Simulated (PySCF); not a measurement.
C4H2F3N2 at 2 levels of theory: results, times and hardware

C4H2F3N2 (SMILES FC(F)(F)c1c[n-]cn1) has 11 atoms, and is taken here with a charge of −1 and with spin multiplicity 1. An NMR calculation at the PBE0/6-311+G(2d,p) level (255 basis functions) finished in 33 s in PySCF, on 1 thread of an Arm Neoverse V1. Every run below took under a minute.

Neighbour distances: C–F 1.36 to 1.37 Å, C–N 1.33 to 1.37 Å, C–C 1.39 to 1.46 Å, C–H 1.08 Å. NMR calculations, run with PySCF 2.14.0 (with in-house routines). Settings: density fitting. Each one ran with 1 thread of an Arm Neoverse V1.

Method  Basis                          Mean C shielding (ppm)  Mean H shielding (ppm)  HOMO–LUMO gap (eV)  Wall time  Notes
OPBE    pcSseg-1 (163 functions)       57.1                    24.55                   5.29                31 s       also field gradients and fields on a grid
PBE0    6-311+G(2d,p) (255 functions)  52.0                    24.60                   5.76                33 s

No ratio is drawn from the two times, since the runs differ in settings.

Times are wall-clock times, each measured once on a host shared with other jobs, which makes it rough. Results belong to these settings; their convergence is not shown here.
